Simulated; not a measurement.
# Timings for C4H4BClN2: r²SCAN, CCSD(T) and more

C4H4BClN2 (SMILES Bc1cnc(Cl)nc1) has 12 atoms, and is taken here as neutral and with spin multiplicity 1. A run at the CCSD(T)/def2-SVP level (136 basis functions) needed 13 s, on 2 threads of an Intel Xeon 6975P-C (Granite Rapids).

Neighbour distances include: C–Cl 1.72 Å, C–N 1.33 Å, C–C 1.41 Å, B–C 1.54 Å. Single points, computed with an electronic-structure code. Each run used 2 threads of an Intel Xeon 6975P-C (Granite Rapids).

| Method | Basis | Energy (hartree) | Correlation energy (hartree) | Wall time | Notes |
| --- | --- | --- | --- | --- | --- |
| MP2 | def2-TZVPP (315 functions) | −748.26713 | −1.28417 | 11 s | 12 frozen orbitals |
| CCSD(T) | def2-SVP (136 functions) | −747.62350 | −1.12302 | 13 s | 12 frozen orbitals |

No cost ratio is given, since the runs differ in settings.

Another geometry was used too. Neighbour distances include: C–Cl 1.70 Å, C–N 1.32 Å, C–C 1.40 Å, B–C 1.55 Å. Single point, computed with an electronic-structure code. Settings: def2-SVP (136 functions); no search from other starts. r²SCAN-D4 took 1.5 s on 2 threads of an Intel Xeon 6975P-C (Granite Rapids). Result: energy −748.80525 hartree, HOMO–LUMO gap 3.10 eV.

The CCSD(T)/def2-SVP run was launched with `dft run input.yaml --threads 2 --pin off --max-ram 5220MiB --events-out events.jsonl --progress --plain --runs-dir runs`.

Each time is the wall time of a single run on a host shared with other jobs, which makes it rough. The program was a development build of December 2026, and later builds may differ in speed. Unless noted, its times include a search for a lower state from other starts. The results hold for the settings shown, and need not be converged.
